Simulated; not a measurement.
# How long does PBE0 take for C4H12MoS4?

C4H12MoS4 has 21 atoms, and is taken here with a charge of +1 and with spin multiplicity 2. A run at the PBE0-D4/def2-TZVP level (384 basis functions) needed 46 s, on 4 threads of an Arm Neoverse V1. Every run below took under a minute.

Neighbour distances: Mo–S 2.30 Å, C–S 1.84 Å, C–H 1.11 Å. Single points, computed with an electronic-structure code. Settings: def2-TZVP (384 functions); unrestricted; no search from other starts; core potential. Hardware for each run: 4 threads of an Arm Neoverse V1.
- PBE-D4 (started from an earlier run): 20 s; energy −1819.78585 hartree
- r²SCAN-D4 (started from an earlier run): 43 s; energy −1820.46638 hartree
- PBE0-D4: 46 s; energy −1819.86516 hartree

No ratio to PBE-D4 is drawn for r²SCAN-D4 or PBE0-D4, because of different settings or a start from an earlier run.

The PBE0-D4 run was launched with `dft run in.yaml --threads 4 --pin off --events-out ev --progress --plain --max-ram 6963MiB`.

Times are wall-clock times, each measured once on a shared host, where other jobs can slow it. The program was a development build of December 2026, and later builds may differ in speed. Results belong to these settings; their convergence is not shown here.
